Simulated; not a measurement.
# C8H9F5O2 at 2 levels of theory: results, times and hardware

C8H9F5O2 (SMILES CC1(C(=O)O)CC(F)(F)CC1C(F)(F)F) has 24 atoms, and is taken here as neutral and with spin multiplicity 1. A run at the r²SCAN-D4/def2-SVP level (255 basis functions) needed 1.8 s, on 8 threads of an Intel Xeon 6975P-C (Granite Rapids).

Neighbour distances include: C–F 1.34 to 1.36 Å, C–O 1.20 to 1.33 Å, C–C 1.52 to 1.56 Å, O–H 0.97 Å. Single points, computed with an electronic-structure code. Each run used 8 threads of an Intel Xeon 6975P-C (Granite Rapids).

| Method | Basis | Energy (hartree) | HOMO–LUMO gap (eV) | Wall time | Notes |
| --- | --- | --- | --- | --- | --- |
| r²SCAN-D4 | def2-SVP (255 functions) | −958.81363 | 6.07 | 1.8 s | no search from other starts |
| HF | STO-3G (84 functions) | −942.41841 | – | 0.42 s |  |

No cost ratio is given, since the runs differ in settings.

The r²SCAN-D4/def2-SVP run was launched with `dft run input.yaml --threads 8 --pin off --max-ram 13920MiB --events-out events.jsonl --progress --plain --runs-dir runs`.

Times are wall-clock times, each measured once on a host shared with other jobs, which makes it rough. The program was a development build of December 2026, and later builds may differ in speed. Unless noted, its times include a search for a lower state from other starts. The results hold for the settings shown, and need not be converged.
